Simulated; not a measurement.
# How long does CCSD take for C3H3F5?

C3H3F5 has 11 atoms, and is taken here with a charge of +1 and with spin multiplicity 2. A run at the CCSD/6-31G* level (118 basis functions) needed 6.5 min, on 4 threads of an Intel Xeon Platinum 8375C (Ice Lake). Every run below took under ten minutes.

Neighbour distances: C–F 1.33 to 1.36 Å, C–C 1.51 Å, C–H 1.09 Å. Single point, run with an electronic-structure code. Settings: 6-31G* (118 functions); unrestricted; scalar-relativistic. CCSD (8 frozen orbitals) took 6.5 min on 4 threads of an Intel Xeon Platinum 8375C (Ice Lake). Result: energy −613.79479 hartree, correlation energy −1.27236 hartree.

Another geometry was used too. Neighbour distances: C–F 1.33 to 1.35 Å, C–C 1.51 Å, C–H 1.10 Å. Single point, computed with an electronic-structure code. Settings: def2-SVPD (199 functions); unrestricted. PBE0 took 22 s on 2 threads of an Arm Neoverse V1. Result: energy −613.85948 hartree.

The CCSD/6-31G* run was launched with `dft run in.yaml --threads 4 --pin off --events-out ev --progress --plain --max-ram 11315MiB`.

Times are wall-clock times, each measured once on a host shared with other jobs, which makes it rough. The times of the program are those of a development build of December 2026. Unless noted, its times include a search for a lower state from other starts. Results belong to these settings; their convergence is not shown here.
